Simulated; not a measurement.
How long does CCSD(T) take for NO2Cl?

NO2Cl has 4 atoms, and is taken here with a charge of +1 and with spin multiplicity 2. A run at the CCSD(T)/def2-QZVPP level (241 basis functions) finished in 46 s, on one NVIDIA H100 GPU and 2 threads of an AMD EPYC 7R13 (Zen 3). Every run below took under a minute.

Neighbour distances: N–Cl 1.85 Å, N–O 1.18 Å. Single points, computed with an electronic-structure code. Settings: unrestricted.

Method     Basis                       Energy (hartree)  Correlation energy (hartree)  Wall time  Hardware                                            Notes
PBE-D4     def2-TZVPP (135 functions)  −664.58667        –                             10 s       2 threads, AMD EPYC 7R13 (Zen 3)
r²SCAN-D4  def2-TZVPP (135 functions)  −664.82481        –                             22 s       2 threads, AMD EPYC 7R13 (Zen 3)
B3LYP-D4   def2-TZVPP (135 functions)  −664.94831        –                             6.0 s      2 threads, AMD EPYC 7R13 (Zen 3)
PBE0-D4    def2-TZVPP (135 functions)  −664.56784        –                             8.0 s      2 threads, AMD EPYC 7R13 (Zen 3)
ωB97M-V    def2-TZVPP (135 functions)  −664.84362        –                             25 s       2 threads, AMD EPYC 7R13 (Zen 3)
B2PLYP     def2-TZVPP (135 functions)  −664.65780        –                             28 s       2 threads, AMD EPYC 7R13 (Zen 3)                    8 frozen orbitals
CCSD(T)    def2-TZVPP (135 functions)  −664.04041        −0.83890                      27 s       1 × NVIDIA H100 + 2 threads, AMD EPYC 7R13 (Zen 3)  8 frozen orbitals
CCSD(T)    def2-QZVPP (241 functions)  −664.12544        −0.90138                      46 s       1 × NVIDIA H100 + 2 threads, AMD EPYC 7R13 (Zen 3)  8 frozen orbitals

No ratio to PBE-D4/def2-TZVPP is drawn for the higher levels, because of different hardware or settings or searches for a lower state. ⟨S²⟩ of the unrestricted determinant reaches 1.07, against 0.75 for a pure spin state. A busy host probably lengthened the runs of CCSD(T)/def2-TZVPP and CCSD(T)/def2-QZVPP.

The CCSD(T)/def2-QZVPP run was launched with:
    dft run in.yaml --threads 2 --pin off --events-out ev --progress --plain --max-ram 32768MiB --backend cuda --devices 0, --max-vram 18GiB

Each time is the wall time of a single run on a shared host, where other jobs can slow it. Other jobs may have used the GPU too. The times of the program are those of a development build of December 2026. Unless noted, its times include a search for a lower state from other starts. Results belong to these settings; their convergence is not shown here.
